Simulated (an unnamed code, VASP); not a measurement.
# The cost of calculations on Ge2P4Te

The system is a crystal of composition Ge2P4Te. A relaxation of cell and atoms at the r²SCAN+rVV10 level (7 atoms, 4×4×6 k mesh) needed 1.7 h in VASP, with 1 MPI rank on an AMD EPYC (Zen 5).

Starting cell: 7 atoms, space group P-42m, edges of 6.100, 6.100 and 3.787 Å, angles of 90°, 20.13 Å³ per atom. Relaxation of cell and atoms, run with VASP 6.6.1. Settings: plane waves to 550 eV with PAW (Ge_d, P, Te); a 4×4×6 k mesh; no spin polarisation. r²SCAN+rVV10 took 1.7 h with 1 MPI rank on an AMD EPYC (Zen 5). Result: relaxed volume 22.10 Å³/atom, no gap.

The time of r²SCAN+rVV10 includes a first relaxation with PBE, which took 11 min.

Starting cell: 7 atoms, space group P1, edges of 6.194, 6.139 and 3.823 Å, angles of 90.3°, 91.5° and 90.9°, 20.76 Å³ per atom. Relaxation of cell and atoms, computed with the unnamed code. Settings: plane waves to 420 eV with PAW; a 4×4×4 k mesh; no spin polarisation; PBEsol. Result: relaxed volume 20.60 Å³/atom, no gap.

Each step of the r²SCAN+rVV10 run was launched with `mpirun -np 1 vasp_std > vasp.out`.

Each time is the wall time of a single run on a host shared with other jobs, which makes it rough. The results hold for the settings shown, and need not be converged.
